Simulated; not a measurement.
# ScAl3C3 at 2 levels of theory: results, times and hardware

The system is a crystal of composition ScAl3C3. A run at the r²SCAN level (14 atoms, 9×9×2 k mesh) took 40 s, on 1 thread of an Intel Xeon Platinum 8488C (Sapphire Rapids). Every run below took under a minute.

Cell: 14 atoms, space group P6_3mc, edges of 3.364, 3.364 and 16.786 Å, angles of 90°, 90° and 120°, 11.75 Å³ per atom. Single points with forces, stress, populations, fields on a grid and field gradients, run with an electronic-structure code. Settings: a 9×9×2 k mesh; no spin polarisation. Each one ran with 1 thread of an Intel Xeon Platinum 8488C (Sapphire Rapids).
- PBE (plane waves to 420 eV with PAW): 21 s; gap 0.16 eV, pressure −0.3 GPa, largest force 0.074 eV/Å
- r²SCAN (plane waves to 500 eV with PAW): 40 s; gap 0.41 eV, pressure −2.5 GPa, largest force 0.108 eV/Å

No cost ratio is given, since the runs differ in settings.

The r²SCAN run was launched with `dft run input.yaml --threads 1 --pin off --max-ram 2560MiB --backend cpu --events-out ev --progress --plain --runs-dir out`.

Each time is the wall time of a single run on a shared host, where other jobs can slow it. The times of the program are those of a development build of December 2026. Gaps are read on the k mesh, which can miss the band edges. Results belong to these settings; their convergence is not shown here.
